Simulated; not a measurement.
# How long does CCSD(T) take for Li8S4?

Li8S4 has 12 atoms, and is taken here as neutral and with spin multiplicity 1. A run at the CCSD(T)/def2-SVP level (144 basis functions) finished in 38 s, on 4 threads of an Intel Xeon Platinum 8259CL (Cascade Lake), building on an earlier run.

Neighbour distances: Li–S 2.11 to 2.53 Å, Li–Li 2.62 to 2.63 Å. Single points, run with an electronic-structure code. Settings: no search from other starts; started from an earlier run. Each run used 4 threads of an Intel Xeon Platinum 8259CL (Cascade Lake).

| Method | Basis | Energy (hartree) | Correlation energy (hartree) | HOMO–LUMO gap (eV) | Dipole (D) | Wall time | Notes |
| --- | --- | --- | --- | --- | --- | --- | --- |
| PBE-D4 | def2-TZVP (260 functions) | −1652.69026 | – | 1.92 | 0.08 | 8.0 s | also forces |
| r²SCAN-D4 | def2-TZVP (260 functions) | −1653.41813 | – | 2.72 | – | 12 s |  |
| B3LYP-D4 | def2-TZVP (260 functions) | −1653.70468 | – | 2.95 | – | 12 s |  |
| LC-ωPBE | def2-TZVP (260 functions) | −1652.97805 | – | 7.10 | – | 9.0 s |  |
| PBE0-D4 | def2-TZVP (260 functions) | −1652.85800 | – | 3.43 | – | 12 s |  |
| CCSD(T) | def2-SVP (144 functions) | −1650.43984 | −0.65616 | – | – | 38 s | 20 frozen orbitals |

No ratio to PBE-D4/def2-TZVP is drawn for the higher levels, since the runs differ in settings.

The CCSD(T)/def2-SVP run was launched with `dft run in.yaml --threads 4 --pin off --events-out ev --progress --plain --max-ram 8704MiB`.

Times are wall-clock times, each measured once on a shared host, where other jobs can slow it. The program was a development build of December 2026, and later builds may differ in speed. Results belong to these settings; their convergence is not shown here.
